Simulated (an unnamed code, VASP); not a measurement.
# How long does HSE06 take for WB2?

The system is a crystal of composition WB2. A relaxation of cell and atoms at the HSE06 level (3 atoms, 6×6×6 k mesh) needed 2.1 min in the unnamed code, on one NVIDIA H100 GPU and 2 threads of an AMD EPYC 7R13 (Zen 3).

Starting cell: 3 atoms, space group P6/mmm, edges of 3.020, 3.020 and 3.050 Å, angles of 90°, 90° and 120°, 8.03 Å³ per atom. Relaxations of cell and atoms, run with the unnamed code. Settings: no spin polarisation.

| Method | Basis | k mesh | Relaxed volume (Å³/atom) | Gap (eV) | Wall time | Hardware | Notes |
| --- | --- | --- | --- | --- | --- | --- | --- |
| PBE-D3(BJ) | PAW, 420 eV | 10×10×9 | 8.64 | none | 12 s | 1 thread, Intel Xeon at 2.3 GHz |  |
| RPBE | PAW, 420 eV | 10×10×9 | 8.98 | none | 12 s | 1 thread, Intel Xeon at 2.3 GHz |  |
| r²SCAN | PAW, 500 eV | 14×14×12 | 8.75 | none | 29 s | 2 threads, Arm Neoverse V2 | also fields on a grid |
| HSE06 | PAW, 420 eV | 6×6×6 | 8.69 | none | 2.1 min | 1 × NVIDIA H100 + 2 threads, AMD EPYC 7R13 (Zen 3) |  |

No ratio to PBE-D3(BJ) is drawn for r²SCAN or HSE06, since the runs differ in hardware and settings.

The cell is the same as at the start above. Single points with forces and stress, run with VASP 6.6.1. Settings: no spin polarisation.

| Method | Basis | k mesh | Gap (eV) | Pressure (GPa) | Hardware | Notes |
| --- | --- | --- | --- | --- | --- | --- |
| PBE | PAW (B, W_sv), 520 eV | 10×10×9 | none | 38.5 | 1 MPI rank, AMD EPYC 7R13 (Zen 3) |  |
| r²SCAN | PAW (B, W_sv), 550 eV | 6×6×6 | none | 34.2 | 1 MPI rank, AMD EPYC (Zen 5) |  |
| HF | PAW (B, W_sv), 420 eV | 5×5×5 | none | 36.5 | 1 MPI rank, AMD EPYC 7R13 (Zen 3) |  |
| HSE06 | PAW (B, W_sv), 420 eV | 6×6×5 | none | 29.8 | 1 MPI rank, AMD EPYC 7R13 (Zen 3) | also fields on a grid |

Each step of the HSE06 (VASP) run was launched with `mpirun -np 1 vasp_std > vasp.out`.

Each time is the wall time of a single run on a host shared with other jobs, which makes it rough. Other jobs may have used the GPU too. The times of the unnamed code are those of a development build of December 2026. The 5×5×5 mesh is coarse. Results belong to these settings; their convergence is not shown here.
